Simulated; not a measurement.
# The cost of calculations on Ba8Zr8NO23

The system is a supercell of composition Ba8Zr8NO23 with a charge of +1 per cell. A run at the HSE06 level (40 atoms, 1×1×1 shifted k mesh) finished in 15 s, on one NVIDIA GB200 GPU and 8 threads of an Arm Neoverse V2.

Cell: 40 atoms, edges of 8.362 Å, angles of 90°, 14.62 Å³ per atom. Single points with forces, populations and analysis of states, run with an electronic-structure code. Settings: a 1×1×1 shifted k mesh; spin-polarised; symmetry off.

| Method | Basis | Gap (eV) | Largest force (eV/Å) | Net moment (μB) | Wall time | Hardware |
| --- | --- | --- | --- | --- | --- | --- |
| PBE | PAW, 420 eV | 0.85 | 0.036 | 2.00 | 56 s | 2 threads, AMD EPYC 7R13 (Zen 3) |
| r²SCAN | PAW, 500 eV | 1.28 | 0.544 | 2.00 | 1.8 min | 2 threads, AMD EPYC 7R13 (Zen 3) |
| HSE06 | PAW, 420 eV | 2.31 | 0.997 | 2.00 | 15 s | 1 × NVIDIA GB200 + 8 threads, Arm Neoverse V2 |
| PBE0 | PAW, 420 eV | 3.07 | 1.024 | 2.00 | 56 s | 1 × NVIDIA H100 + 2 threads, AMD EPYC 7R13 (Zen 3) |

No ratio to PBE is drawn for r²SCAN, HSE06 or PBE0, since the runs differ in hardware or settings. From PBE to HSE06 the gap goes from 0.85 to 2.31 eV.

The HSE06 run was launched with `dft run in.yaml --threads 8 --pin off --max-ram 118750MiB --runs-dir r --events-out ev --progress --plain --backend cuda --devices 0, --max-vram 170GiB`.

Each time is the wall time of a single run on a shared host, where other jobs can slow it. Other jobs may have used the GPU too. The times of the program are those of a development build of December 2026. With spin, its times can include a search for a lower state. Gaps lie between the cell's highest filled and lowest empty level on the k mesh. The 1×1×1 mesh is coarse, and a denser one would cost more. Results belong to these settings; their convergence is not shown here.
